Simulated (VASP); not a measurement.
Here is a VASP 6.6.1 calculation.

INCAR

```
SYSTEM = BN
  PREC = Accurate
  ENCUT = 600
  EDIFF = 1E-8
  ISMEAR = 0
  SIGMA = 0.01
  LREAL = .FALSE.
  LASPH = .TRUE.
  NELM = 60
  ALGO = Normal
  ISIF = 3
  LWAVE = .FALSE.
  LCHARG = .FALSE.
  GGA = PE
  IBRION = 6
  NFREE = 2
  POTIM = 0.015
  NSW = 1
```

File KPOINTS:

```
Automatic mesh
0
G
  9 9 3
  0 0 0
```

File POSCAR:

```
BN
1.0
    2.4982400000      0.0000000000      0.0000000000
   -1.2491200000      2.1635393048      0.0000000000
    0.0000000000      0.0000000000      6.6357000000
N B
2 2
Direct
    0.6666666667      0.3333333333      0.2500000000
    0.3333333333      0.6666666667      0.7500000000
    0.6666666667      0.3333333333      0.7500000000
    0.3333333333      0.6666666667      0.2500000000
```

Potentials or basis: VASP PAW PBE potentials, release 64 (N, B).

Command:

```console
$ cat potpaw_PBE.64/N/POTCAR potpaw_PBE.64/B/POTCAR > POTCAR
$ mpirun -np 1 vasp_std > vasp.out
```

(1) What does it give for the Voigt bulk modulus?

(2) Predict the highest phonon frequency at Γ, LO-TO splitting left out.

Answers

(1) 254 GPa.

(2) 1371 cm⁻¹.

Pressure term: the pressures along x, y and z are 6.1, 6.1 and 2.7 GPa, from OUTCAR's first "in kB" line. By the convention of its IBRION = 6 tables, VASP leaves the pressure out of the nine constants of the upper-left block (C11, C12, …, C33). The slopes of stress against strain, which give the moduli and decide stability, include it. So each of those nine had the mean of the pressures along its two axes added, and the others, such as C44, are unchanged. For a stress that isn't hydrostatic this is approximate, and the constants may still be off by about 3.4 GPa. That makes C11 901 GPa in place of 895, and the Voigt bulk modulus 254 GPa in place of 249.

Caveat: the cell is under stress, which shifts elastic constants; this functional lacks dispersion, which binds the layers, so the pressure and a relaxed spacing across them are unreliable.

The PBE elastic-constant run behind this (4 atoms in its input) took 2.8 min of wall time on one MPI rank of Intel Xeon 6975P-C (Granite Rapids). The host was shared with other jobs.
